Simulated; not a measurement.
# Timings for C4H3BN2S: r²SCAN, CCSD(T) and more

C4H3BN2S (SMILES Bc1ncsc1C#N) has 11 atoms, and is taken here as neutral and with spin multiplicity 1. A run at the CCSD(T)/def2-SVP level (131 basis functions) took 70 s, on 2 threads of an Intel Xeon at 2.5 GHz (Skylake/Cascade Lake).

Neighbour distances include: C–S 1.74 to 1.76 Å, C–N 1.18 to 1.39 Å, C–C 1.42 Å, B–C 1.55 Å. Single points, computed with an electronic-structure code. Each one ran with 2 threads of an Intel Xeon at 2.5 GHz (Skylake/Cascade Lake).

| Method | Basis | Energy (hartree) | Correlation energy (hartree) | Wall time | Notes |
| --- | --- | --- | --- | --- | --- |
| MP2 | def2-TZVPP (301 functions) | −685.66848 | −1.27274 | 52 s | 12 frozen orbitals |
| CCSD(T) | def2-SVP (131 functions) | −685.05394 | −1.12375 | 70 s | 12 frozen orbitals |

No ratio is drawn from the two times, since the runs differ in settings.

Another geometry was used too. Neighbour distances include: C–S 1.73 to 1.75 Å, C–N 1.15 to 1.36 Å, C–C 1.39 to 1.40 Å, B–C 1.54 Å. Single point, computed with an electronic-structure code. Settings: def2-SVP (131 functions); no search from other starts. r²SCAN-D4 took 5.7 s on 2 threads of an Intel Xeon at 2.5 GHz (Skylake/Cascade Lake). Result: energy −686.19313 hartree, HOMO–LUMO gap 3.62 eV.

The CCSD(T)/def2-SVP run was launched with `dft run input.yaml --threads 2 --pin off --max-ram 5220MiB --events-out events.jsonl --progress --plain --runs-dir runs`.

Each time is the wall time of a single run on a host shared with other jobs, which makes it rough. The times of the program are those of a development build of December 2026. Unless noted, its times include a search for a lower state from other starts. The results hold for the settings shown, and need not be converged.
